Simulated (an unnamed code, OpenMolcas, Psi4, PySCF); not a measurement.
# How long does CCSD(T) take for C3H5Cl?

C3H5Cl (SMILES CC=CCl) has 9 atoms, and is taken here as neutral and with spin multiplicity 1. A run at the CCSD(T)/cc-pVDZ level (85 basis functions) finished in 29 s in PySCF, on 1 thread of an Arm Neoverse V1.

Neighbour distances: C–Cl 1.72 Å, C–C 1.32 to 1.49 Å, C–H 1.08 to 1.09 Å. Single points, computed with PySCF 2.14.0.

| Method | Basis | Energy (hartree) | Correlation energy (hartree) | HOMO–LUMO gap (eV) | Dipole (D) | Wall time | Hardware | Notes |
| --- | --- | --- | --- | --- | --- | --- | --- | --- |
| PBE | cc-pVDZ (85 functions) | −577.16047 | – | 5.15 | 1.79 | 21 s | 1 thread, Arm Neoverse V1 |  |
| SVWN5 | cc-pVDZ (85 functions) | −574.91364 | – | 5.07 | 1.83 | 14 s | 1 thread, Arm Neoverse V1 |  |
| TPSS | cc-pVDZ (85 functions) | −577.55854 | – | 5.37 | 1.85 | 42 s | 1 thread, Arm Neoverse V1 |  |
| r²SCAN | cc-pVDZ (85 functions) | −577.40980 | – | 5.56 | 1.94 | 39 s | 1 thread, Arm Neoverse V1 |  |
| HF | 3-21G (50 functions) | −573.13344 | – | 14.29 | 2.55 | 0.74 s | 1 thread, Arm Neoverse V1 |  |
| B3LYP | cc-pVDZ (85 functions) | −577.52994 | – | 6.90 | 1.85 | 20 s | 1 thread, Arm Neoverse V1 |  |
| PBE0 | cc-pVDZ (85 functions) | −577.21921 | – | 7.35 | 1.92 | 20 s | 1 thread, Arm Neoverse V1 |  |
| ωB97X | cc-pVDZ (85 functions) | −577.47997 | – | 11.94 | 1.98 | 31 s | 1 thread, Arm Neoverse V1 |  |
| B2PLYP | cc-pVDZ (85 functions) | −577.22843 | – | – | – | 19 s | 1 thread, Arm Neoverse V1 | 8 frozen orbitals |
| MP2 | cc-pVDZ (85 functions) | −576.55125 | −0.54693 | – | – | 16 s | 1 thread, Arm Neoverse N1 | 8 frozen orbitals; also forces |
| G₀W₀@TPSSh | ANO-RCC-VDZP (85 functions) | – | – | 10.88 | – | 92 s | 1 thread, Intel Xeon at 2.7 GHz | sfX2C |
| CCSD(T) | cc-pVDZ (85 functions) | −576.61649 | −0.61217 | – | – | 29 s | 1 thread, Arm Neoverse V1 | 8 frozen orbitals |

With matching settings and hardware, PBE0/cc-pVDZ took about as long as PBE/cc-pVDZ, B2PLYP/cc-pVDZ about as long and CCSD(T)/cc-pVDZ about 1.4 times as long. No ratio to PBE/cc-pVDZ is drawn for MP2/cc-pVDZ or G₀W₀@TPSSh/ANO-RCC-VDZP, since the runs differ in hardware and settings. The GW gap is that between quasiparticle levels. MP2/cc-pVDZ gives 89 % of the correlation energy of CCSD(T)/cc-pVDZ.

The geometry is the same as above. Single points, computed with the unnamed code. Settings: cc-pVDZ (85 functions). Each one ran with 1 thread of an Arm Neoverse V1.

| Method | Energy (hartree) | Correlation energy (hartree) | HOMO–LUMO gap (eV) | Notes |
| --- | --- | --- | --- | --- |
| PBE | −577.16047 | – | 5.15 |  |
| r²SCAN | −577.40981 | – | 5.56 |  |
| HF | −576.00432 | – | 14.00 |  |
| PBE0 | −577.21921 | – | 7.35 |  |
| PBE-QIDH | −577.06843 | – | – | 8 frozen orbitals |
| MP2 | −576.55125 | −0.54693 | – | 8 frozen orbitals |
| RPA@PBE0 | −576.79632 | −0.80761 | – | 8 frozen orbitals |
| CCSD(T) | −576.61649 | −0.61217 | – | 8 frozen orbitals |

MP2 gives 89 % of the correlation energy of CCSD(T).

The geometry is the same as above. Single points, computed with Psi4 1.11. Settings: cc-pVDZ (85 functions).

| Method | Energy (hartree) | Correlation energy (hartree) | HOMO–LUMO gap (eV) | Dipole (D) | Hardware | Notes |
| --- | --- | --- | --- | --- | --- | --- |
| PBE | −577.16047 | – | 5.15 | 1.79 | 1 thread, Intel Xeon Platinum 8488C (Sapphire Rapids) | also forces |
| r²SCAN | −577.40975 | – | 5.56 | 1.94 | 1 thread, Intel Xeon Platinum 8488C (Sapphire Rapids) |  |
| HF | −576.00432 | – | 14.00 | 2.15 | 1 thread, Intel Xeon Platinum 8259CL (Cascade Lake) |  |
| PBE0 | −577.21921 | – | 7.35 | 1.92 | 1 thread, Intel Xeon Platinum 8259CL (Cascade Lake) | also forces |
| DSD-PBEP86 | −576.90554 | – | – | – | 1 thread, Intel Xeon Platinum 8259CL (Cascade Lake) | 8 frozen orbitals; density fitting for correlation |
| MP2 | −576.55125 | −0.54693 | – | – | 1 thread, Intel Xeon Platinum 8259CL (Cascade Lake) | 8 frozen orbitals |
| MP3 | −576.59203 | −0.58771 | – | – | 1 thread, Intel Xeon Platinum 8259CL (Cascade Lake) | 8 frozen orbitals |
| CCSD | −576.59776 | −0.59344 | – | – | 1 thread, Intel Xeon Platinum 8259CL (Cascade Lake) | 8 frozen orbitals |

MP2 gives 92 % of the correlation energy of CCSD.

The geometry is the same as above. Single points, run with OpenMolcas 26.06. Settings: cc-pVDZ (85 functions). Hardware for each run: 1 thread of an Intel Xeon Platinum 8259CL (Cascade Lake).

| Method | Energy (hartree) | Correlation energy (hartree) | HOMO–LUMO gap (eV) | Dipole (D) | Notes |
| --- | --- | --- | --- | --- | --- |
| PBE | −577.16047 | – | 5.15 | 1.79 | also forces |
| r²SCAN | −577.40979 | – | 5.56 | 1.94 | also forces |
| HF | −576.00432 | – | 14.00 | 2.15 | also forces |
| PBE0 | −577.21921 | – | 7.35 | 1.92 | also forces |
| B2PLYP | −577.22844 | – | – | – | 8 frozen orbitals |
| MP2 | −576.55125 | −0.54693 | – | – | 8 frozen orbitals |
| CCSD(T) | −576.61649 | −0.61217 | – | – | 8 frozen orbitals |

MP2 gives 89 % of the correlation energy of CCSD(T).

The CCSD(T)/cc-pVDZ (PySCF) run was launched with `OMP_NUM_THREADS=1 python input.py`.

Each time is the wall time of a single run on a host shared with other jobs, which makes it rough. Results belong to these settings; their convergence is not shown here.
